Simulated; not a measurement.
# Timings for C5H11AlO: HF and r²SCAN

C5H11AlO (SMILES [AlH2][O]CCC1CC1) has 18 atoms, and is taken here as neutral and with spin multiplicity 1. A run at the r²SCAN-D4/def2-SVP level (157 basis functions) finished in 2.7 s, on 4 threads of an Arm Neoverse V1.

Neighbour distances include: Al–O 1.64 Å, C–O 1.39 Å, C–C 1.50 to 1.53 Å, Al–H 1.53 to 1.54 Å. Single points, computed with an electronic-structure code. Hardware for each run: 4 threads of an Arm Neoverse V1.
- r²SCAN-D4 (def2-SVP, 157 functions; no search from other starts): 2.7 s; energy −514.33372 hartree
- HF (STO-3G, 50 functions): 0.22 s; energy −506.27785 hartree

No ratio is drawn from the two times, since the runs differ in settings.

The r²SCAN-D4/def2-SVP run was launched with `dft run input.yaml --threads 4 --pin off --max-ram 7830MiB --events-out events.jsonl --progress --plain --runs-dir runs`.

Each time is the wall time of a single run on a host shared with other jobs, which makes it rough. The times of the program are those of a development build of December 2026. Unless noted, its times include a search for a lower state from other starts. The results hold for the settings shown, and need not be converged.
